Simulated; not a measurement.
# Timings for AlSiH2F2: HF and r²SCAN

AlSiH2F2 (SMILES [F][AlH2-][Si]F) has 6 atoms, and is taken here with a charge of −1 and with spin multiplicity 3, which need not be its ground state. A run at the r²SCAN-D4/def2-SVPD level (110 basis functions) finished in 1.6 s, on 2 threads of an Intel Xeon 6975P-C (Granite Rapids).

Neighbour distances: Al–Si 2.38 Å, Si–F 1.77 Å, Al–F 1.70 Å, Al–H 1.61 Å. Single points, run with an electronic-structure code. Settings: unrestricted. Each one ran with 2 threads of an Intel Xeon 6975P-C (Granite Rapids).

| Method | Basis | Energy (hartree) | Wall time | Notes |
| --- | --- | --- | --- | --- |
| r²SCAN-D4 | def2-SVPD (110 functions) | −732.47566 | 1.6 s | no search from other starts |
| HF | STO-3G (30 functions) | −721.67927 | 0.10 s |  |

No ratio is drawn from the two times, since the runs differ in settings.

The r²SCAN-D4/def2-SVPD run was launched with `dft run input.yaml --threads 2 --pin off --max-ram 4350MiB --events-out events.jsonl --progress --plain --runs-dir runs`.

Each time is the wall time of a single run on a shared host, where other jobs can slow it. The program was a development build of December 2026, and later builds may differ in speed. Unless noted, its times include a search for a lower state from other starts. Results belong to these settings; their convergence is not shown here.
